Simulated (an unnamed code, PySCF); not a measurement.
# What PBE and CCSD(T) cost for C4H3N

C4H3N (SMILES CC#CC#N) has 8 atoms, and is taken here as neutral and with spin multiplicity 1. A run at the CCSD(T)/def2-TZVPP level (197 basis functions) needed 72 s in the unnamed code, on 2 threads of an Intel Xeon Platinum 8259CL (Cascade Lake).

Neighbour distances: C–N 1.16 Å, C–C 1.20 to 1.44 Å, C–H 1.09 Å. Single points, computed with the unnamed code. Settings: def2-TZVPP (197 functions). Each one ran with 2 threads of an Intel Xeon Platinum 8259CL (Cascade Lake).

| Method | Energy (hartree) | Correlation energy (hartree) | HOMO–LUMO gap (eV) | Wall time | Notes |
| --- | --- | --- | --- | --- | --- |
| PBE-D4 | −208.72418 | – | – | 2.4 s |  |
| r²SCAN-D4 | −208.85786 | – | – | 4.7 s |  |
| B3LYP-D4 | −208.99589 | – | – | 3.3 s |  |
| PBE0-D4 | −208.72763 | – | 7.26 | 3.1 s |  |
| ωB97M-V | −208.90303 | – | – | 9.0 s |  |
| CCSD(T) | −208.53427 | −0.85948 | – | 72 s | 5 frozen orbitals |

On like hardware and at like settings, r²SCAN-D4 took about 1.9 times as long as PBE-D4, ωB97M-V about 3.7 times and CCSD(T) about 30 times.

Another geometry was used too. Neighbour distances: C–N 1.15 Å, C–C 1.21 to 1.44 Å, C–H 1.09 Å. NMR calculations, computed with PySCF 2.14.0 (with in-house routines). Settings: density fitting. Hardware for each run: 1 thread of an Intel Xeon Platinum 8259CL (Cascade Lake).

| Method | Basis | Mean C shielding (ppm) | Mean H shielding (ppm) | HOMO–LUMO gap (eV) | Notes |
| --- | --- | --- | --- | --- | --- |
| KT3 | aug-pcSseg-1 (157 functions) | 126.3 | 29.47 | 5.18 |  |
| PBE0 | def2-TZVP (173 functions) | 121.5 | 29.59 | 7.21 | continuum solvent, acetonitrile |

The CCSD(T)/def2-TZVPP run was launched with `dft run in.yaml --threads 2 --pin off --events-out ev --progress --plain --max-ram 4352MiB`.

Each time is the wall time of a single run on a host shared with other jobs, which makes it rough. The times of the unnamed code are those of a development build of December 2026. Unless noted, its times include a search for a lower state from other starts. The results hold for the settings shown, and need not be converged.
